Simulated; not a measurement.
# How long does B97 take for CH7InO2SSi?

CH7InO2SSi (SMILES C[O][In]([SH])[O][SiH3]) has 13 atoms, and is taken here as neutral and with spin multiplicity 3, which need not be its ground state. A run at the B97/def2-TZVPP level (325 basis functions) took 40 s, on one NVIDIA H100 GPU and 2 threads of an AMD EPYC 7R13 (Zen 3).

Neighbour distances include: In–S 2.46 Å, In–O 2.07 to 2.08 Å, Si–O 1.71 Å, C–O 1.48 Å. The geometry need not be a minimum. Single point with forces, computed with an electronic-structure code. Settings: def2-TZVPP (325 functions); unrestricted; core potential. B97 took 40 s on one NVIDIA H100 GPU and 2 threads of an AMD EPYC 7R13 (Zen 3). Result: energy −1070.49697 hartree, dipole 2.15 D.

Another geometry was used too. Neighbour distances include: In–S 2.35 Å, In–O 1.93 to 1.98 Å, Si–O 1.69 Å, C–O 1.47 Å. The geometry need not be a minimum. Single point with forces, run with an electronic-structure code. Settings: def2-mTZVPP (192 functions); unrestricted; core potential. RPBE took 60 s on 2 threads of an AMD EPYC 7R13 (Zen 3). Result: energy −1070.58620 hartree, dipole 1.50 D.

The B97/def2-TZVPP run was launched with `dft run in.yaml --threads 2 --pin off --events-out ev --progress --plain --max-ram 32768MiB --backend cuda --devices 0, --max-vram 18GiB`.

Each time is the wall time of a single run on a host shared with other jobs, which makes it rough. Other jobs may have used the GPU too. The program was a development build of December 2026, and later builds may differ in speed. Unless noted, its times include a search for a lower state from other starts. Results belong to these settings; their convergence is not shown here.
